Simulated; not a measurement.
# Th7Rh3 at 2 levels of theory: results, times and hardware

The system is a crystal of composition Th7Rh3. A run at the r²SCAN level (20 atoms, 4×4×5 k mesh) needed 4.3 min, on 1 thread of an Intel Xeon Platinum 8375C (Ice Lake). Every run below took under ten minutes.

Starting cell: 20 atoms, space group P6_3mc, edges of 10.028, 10.028 and 6.293 Å, angles of 90°, 90° and 120°, 27.40 Å³ per atom. Relaxation of the atoms, computed with an electronic-structure code. Further output: populations and field gradients. Settings: plane waves to 420 eV with PAW; a 4×4×5 k mesh; no spin polarisation. PBE took 7.8 min on 1 thread of an Intel Xeon Platinum 8375C (Ice Lake). Result: no gap.

Cell: 20 atoms, space group P6_3mc, edges of 10.028, 10.028 and 6.293 Å, angles of 90°, 90° and 120°, 27.40 Å³ per atom. Single point with forces, stress, populations and field gradients, run with an electronic-structure code. Settings: plane waves to 500 eV with PAW; a 4×4×5 k mesh; no spin polarisation. r²SCAN took 4.3 min on 1 thread of an Intel Xeon Platinum 8375C (Ice Lake). Result: no gap, pressure −0.4 GPa, largest force 0.069 eV/Å.

The r²SCAN run was launched with `dft run input.yaml --threads 1 --pin off --max-ram 3072MiB --backend cpu --events-out ev --progress --plain --runs-dir out`.

Each time is the wall time of a single run on a shared host, where other jobs can slow it. The program was a development build of December 2026, and later builds may differ in speed. Results belong to these settings; their convergence is not shown here.
